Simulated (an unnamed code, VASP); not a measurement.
# How long does r²SCAN take for NaB3H8?

The system is a periodic cell of composition NaB3H8. A run at the r²SCAN level (24 atoms, 7×4×6 k mesh) finished in 74 s in the unnamed code, on 1 thread of an Arm Neoverse V2.

Cell: 24 atoms, space group Pmmn, edges of 4.714, 8.432 and 5.984 Å, angles of 90°, 9.91 Å³ per atom. Single points with forces, stress, populations and field gradients, run with the unnamed code. Settings: a 7×4×6 k mesh; no spin polarisation. Hardware for each run: 1 thread of an Arm Neoverse V2.
- PBE (plane waves to 420 eV with PAW): 35 s; gap 5.44 eV, pressure −0.2 GPa, largest force 0.162 eV/Å
- r²SCAN (plane waves to 500 eV with PAW): 74 s; gap 5.78 eV, pressure −1.3 GPa, largest force 0.372 eV/Å

No cost ratio is given, since the runs differ in settings.

The cell is the same as above. Single point with forces, stress and field gradients, computed with VASP 6.6.1. Settings: plane waves to 520 eV with PAW (B, H, Na_pv); a 7×4×6 k mesh; no spin polarisation. r²SCAN result: gap 5.78 eV, pressure −1.4 GPa, largest force 0.369 eV/Å.

The r²SCAN (unnamed code) run was launched with `dft run input.yaml --threads 1 --pin off --max-ram 2560MiB --backend cpu --events-out ev --progress --plain --runs-dir out`.

Each time is the wall time of a single run on a host shared with other jobs, which makes it rough. The times of the unnamed code are those of a development build of December 2026. Gaps are read on the k mesh, which can miss the band edges. Results belong to these settings; their convergence is not shown here.
